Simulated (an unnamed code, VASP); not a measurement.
# LaSbTe: results and run times by method

The system is a crystal of composition LaSbTe. A relaxation of cell and atoms at the r²SCAN+rVV10 level (6 atoms, 6×6×4 k mesh) took 59 min in VASP, with 1 MPI rank on an Intel Xeon.

Starting cell: 6 atoms, space group P6_3/mmc, edges of 5.153, 5.153 and 7.784 Å, angles of 90°, 90° and 120°, 29.84 Å³ per atom. Relaxation of cell and atoms, run with VASP 6.6.1. Settings: plane waves to 550 eV with PAW (La, Sb, Te); a 6×6×4 k mesh; no spin polarisation. r²SCAN+rVV10 took 59 min with 1 MPI rank on an Intel Xeon. Result: relaxed volume 31.10 Å³/atom, no gap.

The time of r²SCAN+rVV10 includes a first relaxation with PBE, which took 9.4 min.

Starting cell: 6 atoms, space group P6_3/mmc, edges of 4.425, 4.425 and 11.273 Å, angles of 90°, 90° and 120°, 31.87 Å³ per atom. Relaxation of cell and atoms, computed with the unnamed code. Settings: plane waves to 420 eV with PAW; a 6×6×2 k mesh; no spin polarisation; PBEsol. Result: relaxed volume 29.84 Å³/atom, no gap.

Each step of the r²SCAN+rVV10 run was launched with `mpirun -np 1 vasp_std > vasp.out`.

Each time is the wall time of a single run on a host shared with other jobs, which makes it rough. The unnamed code was a development build of December 2026. The results hold for the settings shown, and need not be converged.
